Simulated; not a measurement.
SiNH3OBr: results and run times by method

SiNH3OBr (SMILES N[Si](O)Br) has 7 atoms, and is taken here as neutral and with spin multiplicity 2. A run at the CCSD(T)/def2-TZVPP level (194 basis functions) took 5.1 min, on 4 threads of an Arm Neoverse V1.

Neighbour distances include: Si–Br 2.25 Å, Si–O 1.64 Å, Si–N 1.70 Å, O–H 0.96 Å. Single points, run with an electronic-structure code. Settings: unrestricted. Each one ran with 4 threads of an Arm Neoverse V1.

Method      Basis                       Energy (hartree)  Correlation energy (hartree)  Dipole (D)  Wall time  Notes
LDA         def2-TZVPP (194 functions)  −2989.88372       –                             –           1.4 s
BLYP-D4     def2-TZVPP (194 functions)  −2995.59681       –                             –           2.7 s
B97M-V      def2-TZVPP (194 functions)  −2995.01709       –                             –           10 s
r²SCAN-D4   def2-TZVPP (194 functions)  −2995.48845       –                             2.10        6.5 s      also forces
HSE06-D4    def2-TZVPP (194 functions)  −2995.02468       –                             –           4.5 s
PBE0-D4     def2-TZVPP (194 functions)  −2995.03295       –                             –           4.3 s
r²SCAN0-D4  def2-TZVPP (194 functions)  −2995.46460       –                             –           7.5 s
PBE-QIDH    def2-TZVPP (194 functions)  −2994.61623       –                             –           6.5 s      16 frozen orbitals
MP2         def2-QZVPP (363 functions)  −2993.83519       −1.18693                      –           22 s       16 frozen orbitals
RPA@PBE     def2-TZVPP (194 functions)  −2993.80915       −1.28237                      –           6.5 s      16 frozen orbitals
CCSD(T)     def2-TZVPP (194 functions)  −2993.45754       −0.87485                      –           5.1 min    16 frozen orbitals

No ratio to LDA/def2-TZVPP is drawn for the higher levels, because of different settings or searches for a lower state.

The CCSD(T)/def2-TZVPP run was launched with:
    dft run in.yaml --threads 4 --pin off --events-out ev --progress --plain --max-ram 10444MiB

Each time is the wall time of a single run on a host shared with other jobs, which makes it rough. The times of the program are those of a development build of December 2026. Unless noted, its times include a search for a lower state from other starts. The results hold for the settings shown, and need not be converged.
